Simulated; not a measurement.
# Timings for CH2ClFGa: MP2 and CCSD(T)

CH2ClFGa has 6 atoms, and is taken here with a charge of −1 and with spin multiplicity 1. A run at the CCSD(T)/def2-SVPD level (124 basis functions) needed 22 s, on 2 threads of an Arm Neoverse V2.

Neighbour distances: Ga–F 1.88 Å, C–Cl 1.91 Å, C–H 1.10 to 1.11 Å. No bond of normal length joins CH2Cl and GaF, which come within 2.56 Å. Single points, run with an electronic-structure code. Each run used 2 threads of an Arm Neoverse V2.

| Method | Basis | Energy (hartree) | Correlation energy (hartree) | Wall time | Notes |
| --- | --- | --- | --- | --- | --- |
| MP2 | def2-TZVPPD (216 functions) | −2522.15756 | −0.85776 | 5.7 s | 16 frozen orbitals |
| CCSD(T) | def2-SVPD (124 functions) | −2521.50015 | −0.76338 | 22 s | 16 frozen orbitals |

No cost ratio is given, since the runs differ in settings.

The CCSD(T)/def2-SVPD run was launched with `dft run input.yaml --threads 2 --pin off --max-ram 4350MiB --events-out events.jsonl --progress --plain --runs-dir runs`.

Each time is the wall time of a single run on a shared host, where other jobs can slow it. The program was a development build of December 2026, and later builds may differ in speed. Unless noted, its times include a search for a lower state from other starts. Results belong to these settings; their convergence is not shown here.
